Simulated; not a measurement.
# Timings for CHBCl2F2: HF and r²SCAN

CHBCl2F2 (SMILES FC(F)(Cl)BCl) has 7 atoms, and is taken here as neutral and with spin multiplicity 1. A run at the r²SCAN-D4/def2-SVP level (97 basis functions) took 1.5 s, on 1 thread of an Intel Xeon 6975P-C (Granite Rapids). Every run below took under ten seconds.

Neighbour distances include: C–Cl 1.82 Å, B–Cl 1.66 Å, C–F 1.34 to 1.35 Å, B–C 1.61 Å. Single points, run with an electronic-structure code. Each run used 1 thread of an Intel Xeon 6975P-C (Granite Rapids).

| Method | Basis | Energy (hartree) | HOMO–LUMO gap (eV) | Wall time | Notes |
| --- | --- | --- | --- | --- | --- |
| r²SCAN-D4 | def2-SVP (97 functions) | −1182.99921 | 5.13 | 1.5 s | no search from other starts |
| HF | STO-3G (39 functions) | −1167.62343 | – | 0.20 s |  |

No cost ratio is given, since the runs differ in settings.

The r²SCAN-D4/def2-SVP run was launched with `dft run input.yaml --threads 1 --pin off --max-ram 2610MiB --events-out events.jsonl --progress --plain --runs-dir runs`.

Times are wall-clock times, each measured once on a host shared with other jobs, which makes it rough. The times of the program are those of a development build of December 2026. Unless noted, its times include a search for a lower state from other starts. Results belong to these settings; their convergence is not shown here.
